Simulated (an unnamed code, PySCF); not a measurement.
# C2H9FSSi2 at 3 levels of theory: results, times and hardware

C2H9FSSi2 (SMILES C[SiH2][SiH](F)SC) has 15 atoms, and is taken here as neutral and with spin multiplicity 1.

Neighbour distances include: Si–S 2.15 Å, Si–Si 2.31 Å, Si–F 1.62 Å, C–S 1.82 Å. Single points, computed with the unnamed code. Each run used 4 threads of an Arm Neoverse V1.

| Method | Basis | Energy (hartree) | Wall time | Notes |
| --- | --- | --- | --- | --- |
| r²SCAN-D4 | def2-SVP (141 functions) | −1158.11704 | 2.1 s | no search from other starts |
| HF | STO-3G (51 functions) | −1142.54892 | 0.20 s |  |

No ratio is drawn from the two times, since the runs differ in settings.

Another geometry was used too. Neighbour distances include: Si–S 2.15 Å, Si–Si 2.30 Å, Si–F 1.63 Å, C–S 1.82 Å. NMR calculation with field gradients, computed with PySCF 2.14.0 (with in-house routines). Settings: pcSseg-1 (168 functions); density fitting; PBE0. Result: mean C shielding 185.4 ppm, mean H shielding 29.30 ppm, HOMO–LUMO gap 6.39 eV.

The r²SCAN-D4/def2-SVP run was launched with `dft run input.yaml --threads 4 --pin off --max-ram 7830MiB --events-out events.jsonl --progress --plain --runs-dir runs`.

Each time is the wall time of a single run on a shared host, where other jobs can slow it. The times of the unnamed code are those of a development build of December 2026. Unless noted, its times include a search for a lower state from other starts. Results belong to these settings; their convergence is not shown here.
